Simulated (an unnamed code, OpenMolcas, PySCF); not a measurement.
# Timings for B2H4F2: PBE, CCSD(T) and more

B2H4F2 has 8 atoms, and is taken here as neutral and with spin multiplicity 1. A run at the CCSD(T)/def2-TZVPP level (180 basis functions) took 26 s in the unnamed code, on 4 threads of an Arm Neoverse V1, building on an earlier run. Every run below took under a minute.

Neighbour distances: B–F 1.34 Å, B–B 1.80 Å, B–H 1.19 to 1.33 Å. Single points, computed with the unnamed code. Settings: no search from other starts. Each one ran with 4 threads of an Arm Neoverse V1.

| Method | Basis | Energy (hartree) | Correlation energy (hartree) | HOMO–LUMO gap (eV) | Wall time | Notes |
| --- | --- | --- | --- | --- | --- | --- |
| PBE-D4 | def2-TZVP (148 functions) | −251.70376 | – | 6.84 | 0.80 s | started from an earlier run |
| revPBE-D4 | def2-TZVP (148 functions) | −251.90791 | – | 6.91 | 0.80 s | started from an earlier run |
| B97M-V | def2-TZVP (148 functions) | −251.93078 | – | 7.60 | 3.3 s | started from an earlier run |
| r²SCAN-D4 | def2-TZVP (148 functions) | −251.86615 | – | 7.57 | 1.6 s | started from an earlier run |
| HF | 6-31G (44 functions) | −250.54549 | – | 17.45 | 0.15 s |  |
| CAM-B3LYP-D4 | def2-TZVP (148 functions) | −251.90570 | – | 12.10 | 1.1 s | started from an earlier run |
| PBE0-D4 | def2-TZVP (148 functions) | −251.71916 | – | 9.47 | 1.0 s | started from an earlier run |
| ωB97M-V | def2-TZVP (148 functions) | −251.89449 | – | 13.86 | 3.1 s | started from an earlier run |
| B2PLYP | def2-TZVP (148 functions) | −251.81808 | – | – | 1.5 s | 4 frozen orbitals; started from an earlier run |
| MP2 | def2-TZVP (148 functions) | −251.48576 | −0.72885 | – | 0.75 s | 4 frozen orbitals; started from an earlier run |
| RPA@PBE | def2-TZVP (148 functions) | −251.87149 | −1.16321 | – | 1.7 s | 4 frozen orbitals; started from an earlier run |
| CCSD(T) | def2-TZVPP (180 functions) | −251.54485 | −0.78703 | – | 26 s | 4 frozen orbitals; started from an earlier run |

No ratio to PBE-D4/def2-TZVP is drawn for the higher levels, because of different settings or a start from an earlier run.

Another geometry was used too. Neighbour distances: B–F 1.33 Å, B–B 1.87 Å, B–H 1.17 to 1.36 Å. Single points, computed with OpenMolcas 26.06. Settings: def2-SVPD (118 functions). Hardware for each run: 1 thread of an Intel Xeon 6975P-C (Granite Rapids).

| Method | Energy (hartree) | Correlation energy (hartree) | HOMO–LUMO gap (eV) | Dipole (D) | Notes |
| --- | --- | --- | --- | --- | --- |
| PBE | −251.41230 | – | 6.75 | 1.45 | also forces |
| r²SCAN | −251.56887 | – | 7.52 | 1.54 | also forces |
| HF | −250.45780 | – | 15.87 | 2.00 | also forces |
| PBE0 | −251.42702 | – | 9.40 | 1.65 | also forces |
| B2PLYP | −251.48272 | – | – | – | 4 frozen orbitals |
| MP2 | −251.05124 | −0.59343 | – | – | 4 frozen orbitals |

The geometry is the same as just above. Single points with forces, run with PySCF 2.14.0. Hardware for each run: 1 thread of an Intel Xeon at 2.7 GHz.

| Method | Basis | Energy (hartree) | Correlation energy (hartree) | HOMO–LUMO gap (eV) | Dipole (D) | Notes |
| --- | --- | --- | --- | --- | --- | --- |
| SVWN5 | 6-31G* (64 functions) | −249.98634 | – | 6.68 | 1.05 |  |
| B3LYP | 6-31G* (64 functions) | −251.86725 | – | 9.17 | 1.23 |  |
| MP2 | pcseg-1 (76 functions) | −251.13230 | −0.56188 | – | – | 4 frozen orbitals |

The CCSD(T)/def2-TZVPP run was launched with `dft run in.yaml --threads 4 --pin off --events-out ev --progress --plain --max-ram 3916MiB`.

Each time is the wall time of a single run on a host shared with other jobs, which makes it rough. The unnamed code was a development build of December 2026, and later builds may differ in speed. The results hold for the settings shown, and need not be converged.
